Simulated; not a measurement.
# C2H3Al2 at 4 levels of theory: results, times and hardware

C2H3Al2 (SMILES [CH]1=[CH][AlH][Al]1) has 7 atoms, and is taken here as neutral and with spin multiplicity 2. A run at the CCSD(T)/def2-SVP level (79 basis functions) finished in 10 s, on 1 thread of an Intel Xeon Platinum 8259CL (Cascade Lake).

Neighbour distances include: Al–Al 2.62 Å, Al–C 1.98 to 2.01 Å, C–C 1.37 Å, Al–H 1.60 Å. Single points, computed with an electronic-structure code. Settings: unrestricted. Each one ran with 1 thread of an Intel Xeon Platinum 8259CL (Cascade Lake).

| Method | Basis | Energy (hartree) | Correlation energy (hartree) | Dipole (D) | Wall time | Notes |
| --- | --- | --- | --- | --- | --- | --- |
| PBE0 | def2-TZVPD (187 functions) | −562.50000 | – | 0.38 | 17 s | also forces |
| MP2 | def2-TZVPP (188 functions) | −561.71298 | −0.43501 | – | 17 s | 12 frozen orbitals |
| CCSD(T) | def2-SVP (79 functions) | −561.43466 | −0.41164 | – | 10 s | 12 frozen orbitals |

No ratio to PBE0/def2-TZVPD is drawn for MP2/def2-TZVPP or CCSD(T)/def2-SVP, since the runs differ in settings.

Another geometry was used too. Neighbour distances include: Al–Al 2.57 Å, Al–C 2.02 to 2.03 Å, C–C 1.35 Å, Al–H 1.61 Å. Single point, run with an electronic-structure code. Settings: def2-SVP (79 functions); unrestricted; no search from other starts. r²SCAN-D4 took 4.8 s on 1 thread of an Intel Xeon Platinum 8259CL (Cascade Lake). Result: energy −562.46615 hartree.

The CCSD(T)/def2-SVP run was launched with `dft run input.yaml --threads 1 --pin off --max-ram 2610MiB --events-out events.jsonl --progress --plain --runs-dir runs`.

Times are wall-clock times, each measured once on a host shared with other jobs, which makes it rough. The times of the program are those of a development build of December 2026. Unless noted, its times include a search for a lower state from other starts. The results hold for the settings shown, and need not be converged.
